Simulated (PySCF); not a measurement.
# The cost of calculations on C9H11N3Se

C9H11N3Se (SMILES Cn1cc(-c2ccc[nH]2)n(C)c1=[Se]) has 24 atoms, and is taken here as neutral and with spin multiplicity 1. An NMR calculation at the B3LYP/pcSseg-1 level (300 basis functions) needed 68 s in PySCF, on 1 thread of an AMD EPYC 9R14 (Zen 4). Every run below took under five minutes.

Neighbour distances include: C–Se 1.81 Å, C–N 1.35 to 1.43 Å, C–C 1.37 to 1.44 Å, N–H 1.01 Å. NMR calculations, run with PySCF 2.14.0 (with in-house routines). Settings: pcSseg-1 (300 functions); density fitting. Each run used 1 thread of an AMD EPYC 9R14 (Zen 4).
- PBE: 2.3 min; mean C shielding 77.1 ppm, mean H shielding 26.39 ppm, HOMO–LUMO gap 2.73 eV
- B3LYP: 68 s; mean C shielding 72.9 ppm, mean H shielding 26.56 ppm, HOMO–LUMO gap 4.06 eV
- PBE0 (also fields on a grid): 3.3 min; mean C shielding 78.8 ppm, mean H shielding 26.39 ppm, HOMO–LUMO gap 4.46 eV

No ratio to PBE is drawn for B3LYP or PBE0, because of different settings or possibly different loads on the hosts. A busy host probably lengthened the runs of PBE and PBE0.

Each time is the wall time of a single run on a shared host, where other jobs can slow it. Results belong to these settings; their convergence is not shown here.
